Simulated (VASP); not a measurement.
# CmIr3 at 3 levels of theory: results, times and hardware

The system is a crystal of composition CmIr3. A run at the r²SCAN level (4 atoms, 8×8×8 k mesh) took 18 min in VASP, with 1 MPI rank on an Intel Xeon.

Cell: 4 atoms, space group Pm-3m, edges of 4.074 Å, angles of 90°, 16.91 Å³ per atom. Single points with populations, run with VASP 6.6.1. Settings: an 8×8×8 k mesh; spin-polarised. Each one ran with 1 MPI rank on an Intel Xeon.

| Method | Basis | Gap (eV) | Pressure (GPa) | Net moment (μB) | Wall time | Notes |
| --- | --- | --- | --- | --- | --- | --- |
| PBE | PAW (Cm, Ir), 500 eV | none | −9.5 | 0.24 | 4.0 min |  |
| PBEsol | PAW (Cm, Ir), 500 eV | none | −9.4 | 5.97 | 4.4 min |  |
| r²SCAN | PAW (Cm, Ir), 800 eV | none | −1.3 | 6.16 | 18 min | also fields on a grid |

No ratio to PBE is drawn for r²SCAN, since the runs differ in settings. The time of r²SCAN includes a first step with PBE, which took 8.7 min.

Each step of the r²SCAN run was launched with `mpirun -np 1 vasp_std > vasp.out`.

Times are wall-clock times, each measured once on a shared host, where other jobs can slow it. Some runs may not have reached the lowest state. Results belong to these settings; their convergence is not shown here.
